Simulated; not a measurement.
# Ga63As65 at 2 levels of theory: results, times and hardware

The system is a supercell of composition Ga63As65. A run at the HSE06 level (128 atoms, 1×1×1 shifted k mesh) needed 5.8 min, on one NVIDIA GB300 GPU and 8 threads of an Arm Neoverse V2. Every run below took under ten minutes.

Cell: 128 atoms, edges of 16.009 Å, angles of 60°, 22.67 Å³ per atom. Single points with forces, populations and analysis of states, computed with an electronic-structure code. Settings: a 1×1×1 shifted k mesh; no spin polarisation; symmetry off. Each one ran with one NVIDIA GB300 GPU and 8 threads of an Arm Neoverse V2.

| Method | Basis | Gap (eV) | Largest force (eV/Å) | Wall time |
| --- | --- | --- | --- | --- |
| r²SCAN | PAW, 500 eV | 0.94 | 0.120 | 26 s |
| HSE06 | PAW, 420 eV | – | 0.063 | 5.8 min |

No ratio is drawn from the two times, since the runs differ in settings. At one k point in this cell, the results of HSE06 may be off.

The HSE06 run was launched with `dft run in.yaml --threads 8 --pin off --max-ram 118750MiB --runs-dir r --events-out ev --progress --plain --backend cuda --devices 0,`.

Each time is the wall time of a single run on a host shared with other jobs, which makes it rough. Other jobs may have used the GPU too. The times of the program are those of a development build of December 2026. Gaps lie between the cell's highest filled and lowest empty level on the k mesh. Results belong to these settings; their convergence is not shown here.
